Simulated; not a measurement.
Timings for WPt3: PBE and r²SCAN

The system is a crystal of composition WPt3. A relaxation of cell and atoms at the r²SCAN level (4 atoms, 16×16×16 k mesh) took 85 s, on 4 threads of an Intel Xeon Platinum 8375C (Ice Lake). Every run below took under five minutes.

Starting cell: 4 atoms, space group I4/mmm, edges of 4.872 Å, angles of 132.9°, 132.9° and 68.9°, 15.25 Å³ per atom. Relaxations of cell and atoms, computed with an electronic-structure code. Settings: no spin polarisation.

Method  Basis        k mesh    Relaxed volume (Å³/atom)  Gap (eV)  Wall time  Hardware
PBE     PAW, 420 eV  6×6×6     15.51                     none      22 s       1 thread, Arm Neoverse V1
r²SCAN  PAW, 500 eV  16×16×16  15.19                     none      85 s       4 threads, Intel Xeon Platinum 8375C (Ice Lake)

No cost ratio is given, since the runs differ in hardware and settings.

The r²SCAN run was launched with:
    dft run input.yaml --threads 4 --pin off --max-ram 10240MiB --backend cpu --events-out ev --progress --plain --runs-dir out

Each time is the wall time of a single run on a host shared with other jobs, which makes it rough. The times of the program are those of a development build of December 2026. Results belong to these settings; their convergence is not shown here.
